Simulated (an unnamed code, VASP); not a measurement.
# What PBE and HSE06 cost for MnIr

The system is a crystal of composition MnIr. A relaxation of cell and atoms at the HSE06 level (2 atoms, 5×5×4 k mesh) needed 5.3 min in the unnamed code, on one NVIDIA H100 GPU and 2 threads of an AMD EPYC 7R13 (Zen 3).

Starting cell: 2 atoms, space group P4/mmm, edges of 2.726, 2.726 and 3.643 Å, angles of 90°, 13.53 Å³ per atom. Relaxations of cell and atoms, run with the unnamed code. Settings: spin-polarised.

| Method | Basis | k mesh | Relaxed volume (Å³/atom) | Gap (eV) | Net moment (μB) | Wall time | Hardware | Notes |
| --- | --- | --- | --- | --- | --- | --- | --- | --- |
| PBE | PAW, 420 eV | 20×20×16 | 13.64 | none | 2.89 | 3.4 min | 1 thread, Intel Xeon 6975P-C (Granite Rapids) | also populations and fields on a grid |
| r²SCAN | PAW, 500 eV | 16×16×12 | 13.90 | none | 4.01 | 15 min | 1 thread, AMD EPYC (Zen 3) | also populations |
| HSE06 | PAW, 420 eV | 5×5×4 | 14.15 | none | 3.50 | 5.3 min | 1 × NVIDIA H100 + 2 threads, AMD EPYC 7R13 (Zen 3) |  |

No ratio to PBE is drawn for r²SCAN or HSE06, since the runs differ in hardware and settings.

The cell is the same as at the start above. Single points with forces, stress and populations, run with VASP 6.6.1. Settings: spin-polarised.

| Method | Basis | k mesh | Gap (eV) | Pressure (GPa) | Net moment (μB) | Hardware | Notes |
| --- | --- | --- | --- | --- | --- | --- | --- |
| PBE | PAW (Ir, Mn_pv), 520 eV | 6×6×6 | none | 1.9 | 2.87 | 1 MPI rank, AMD EPYC 7R13 (Zen 3) |  |
| r²SCAN | PAW (Ir, Mn_pv), 550 eV | 6×6×6 | none | 5.7 | 3.36 | 1 MPI rank, Intel Xeon Platinum 8481C (Sapphire Rapids) | also fields on a grid |
| HF | PAW (Ir, Mn_pv), 400 eV | 5×5×4 | none | 55.3 | 3.14 | 1 MPI rank, Intel Xeon Platinum 8559C (Emerald Rapids) |  |
| PBE0 | PAW (Ir, Mn_pv), 400 eV | 6×6×4 | none | 13.1 | 3.65 | 4 MPI ranks, Intel Xeon Platinum 8375C (Ice Lake) |  |

Each step of the PBE0 run was launched with `mpirun -np 4 vasp_std > vasp.out`.

Times are wall-clock times, each measured once on a shared host, where other jobs can slow it. Other jobs may have used the GPU too. The times of the unnamed code are those of a development build of December 2026. With spin, its times can include a search for a lower state. The 5×5×4 mesh is coarse, and a denser one would cost more. Some runs may not have reached the lowest state. Results belong to these settings; their convergence is not shown here.
